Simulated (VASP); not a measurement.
# What LDA and r²SCAN cost for Sr4V3O10

The system is a slab of composition Sr4V3O10. A run at the r²SCAN+rVV10 level (17 atoms, 9×9×1 k mesh) took 58 min in VASP, with 1 MPI rank on an AMD EPYC (Zen 5).

Starting cell: 17 atoms, edges of 3.774, 3.774 and 25.322 Å, angles of 90°. Relaxation of the atoms, run with VASP 6.6.1. Settings: plane waves to 520 eV with PAW (O, Sr_sv, V_sv); a 7×7×1 k mesh; no spin polarisation. LDA took 16 min with 4 MPI ranks on an AMD EPYC 7R13 (Zen 3). Result: no gap.

Another structure of this composition: 17 atoms, edges of 3.819, 3.819 and 25.458 Å, angles of 90°. Single point with forces and stress, computed with VASP 6.6.1. Settings: plane waves to 580 eV with PAW (O, Sr_sv, V_sv); a 9×9×1 k mesh; no spin polarisation. r²SCAN+rVV10 took 58 min with 1 MPI rank on an AMD EPYC (Zen 5). Result: no gap, largest force 0.069 eV/Å.

The time of r²SCAN+rVV10 includes a first step with PBE, which took 18 min.

Each step of the r²SCAN+rVV10 run was launched with `mpirun -np 1 vasp_std > vasp.out`.

Each time is the wall time of a single run on a host shared with other jobs, which makes it rough. The results hold for the settings shown, and need not be converged.
